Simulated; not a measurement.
# C3H4FSi at 11 levels of theory: results, times and hardware

C3H4FSi (SMILES [C]#C[SiH](C)F) has 9 atoms, and is taken here as neutral and with spin multiplicity 2. A run at the CCSD(T)/def2-TZVPP level (222 basis functions) needed 2.6 min, on 4 threads of an Intel Xeon Platinum 8581C (Emerald Rapids). Every run below took under five minutes.

Neighbour distances include: Si–F 1.60 Å, Si–C 1.83 to 1.85 Å, C–C 1.21 Å, Si–H 1.48 Å. Single points, computed with an electronic-structure code. Settings: unrestricted. Each one ran with 4 threads of an Intel Xeon Platinum 8581C (Emerald Rapids).

| Method | Basis | Energy (hartree) | Correlation energy (hartree) | Dipole (D) | Wall time | Notes |
| --- | --- | --- | --- | --- | --- | --- |
| LDA | def2-TZVPP (222 functions) | −503.16216 | – | – | 2.3 s |  |
| BLYP-D4 | def2-TZVPP (222 functions) | −506.02121 | – | – | 3.9 s |  |
| B97M-V | def2-TZVPP (222 functions) | −505.95861 | – | – | 8.5 s |  |
| r²SCAN-D4 | def2-TZVPP (222 functions) | −505.93090 | – | 1.80 | 4.9 s | also forces |
| HSE06-D4 | def2-TZVPP (222 functions) | −505.68490 | – | – | 5.0 s |  |
| PBE0-D4 | def2-TZVPP (222 functions) | −505.70274 | – | – | 5.5 s |  |
| ωB97X-V | def2-TZVPP (222 functions) | −505.94402 | – | – | 16 s |  |
| PBE-QIDH | def2-TZVPP (222 functions) | −505.58165 | – | – | 3.7 s | 9 frozen orbitals |
| MP2 | def2-QZVPP (418 functions) | −505.20414 | −0.83421 | – | 59 s | 9 frozen orbitals |
| RPA@PBE | def2-TZVPP (222 functions) | −505.59901 | −1.31763 | – | 8.0 s | 9 frozen orbitals |
| CCSD(T) | def2-TZVPP (222 functions) | −505.21439 | −0.86332 | – | 2.6 min | 9 frozen orbitals |

No ratio to LDA/def2-TZVPP is drawn for the higher levels, because of different settings or searches for a lower state. ⟨S²⟩ of the unrestricted determinant reaches 1.16, against 0.75 for a pure spin state.

The CCSD(T)/def2-TZVPP run was launched with `dft run in.yaml --threads 4 --pin off --events-out ev --progress --plain --max-ram 10444MiB`.

Each time is the wall time of a single run on a shared host, where other jobs can slow it. The times of the program are those of a development build of December 2026. Unless noted, its times include a search for a lower state from other starts. The results hold for the settings shown, and need not be converged.
